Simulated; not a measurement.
# The cost of calculations on CH3FOSeSi

CH3FOSeSi (SMILES O[Si]1(F)C[Se]1) has 8 atoms, and is taken here as neutral and with spin multiplicity 1. A run at the CCSD(T)/def2-TZVPP level (225 basis functions) took 2.8 min, on 4 threads of an Arm Neoverse V1. Every run below took under five minutes.

Neighbour distances include: Si–Se 2.20 Å, C–Se 2.07 Å, Si–F 1.59 Å, Si–O 1.62 Å. Single points, computed with an electronic-structure code. Hardware for each run: 4 threads of an Arm Neoverse V1.

| Method | Basis | Energy (hartree) | Correlation energy (hartree) | HOMO–LUMO gap (eV) | Dipole (D) | Wall time | Notes |
| --- | --- | --- | --- | --- | --- | --- | --- |
| PBE-D4 | def2-TZVPP (225 functions) | −2905.52904 | – | 3.99 | 1.46 | 2.6 s | also forces |
| r²SCAN-D4 | def2-TZVPP (225 functions) | −2906.12451 | – | 4.48 | 1.59 | 4.9 s | also forces |
| PBE0-D4 | def2-TZVPP (225 functions) | −2905.63553 | – | 6.06 | – | 3.3 s |  |
| ωB97M-V | def2-TZVPP (225 functions) | −2906.04316 | – | 10.12 | 1.57 | 13 s | also forces |
| ωB97X-V | def2-TZVPP (225 functions) | −2905.91620 | – | 10.47 | – | 8.5 s |  |
| B2PLYP | def2-TZVPP (225 functions) | −2905.62520 | – | – | – | 6.0 s | 17 frozen orbitals |
| MP2 | def2-QZVPP (420 functions) | −2904.39549 | −1.40433 | – | – | 21 s | 17 frozen orbitals |
| CCSD(T) | def2-TZVPP (225 functions) | −2904.01664 | −1.09206 | – | – | 2.8 min | 17 frozen orbitals |

At the same numerical settings on the same kind of machine, r²SCAN-D4/def2-TZVPP took about 1.9 times as long as PBE-D4/def2-TZVPP, and ωB97M-V/def2-TZVPP about 4.9 times. No ratio to PBE-D4/def2-TZVPP is drawn for the other higher levels, since the runs differ in settings.

The CCSD(T)/def2-TZVPP run was launched with `dft run in.yaml --threads 4 --pin off --events-out ev --progress --plain --max-ram 10444MiB`.

Each time is the wall time of a single run on a shared host, where other jobs can slow it. The program was a development build of December 2026, and later builds may differ in speed. Unless noted, its times include a search for a lower state from other starts. Results belong to these settings; their convergence is not shown here.
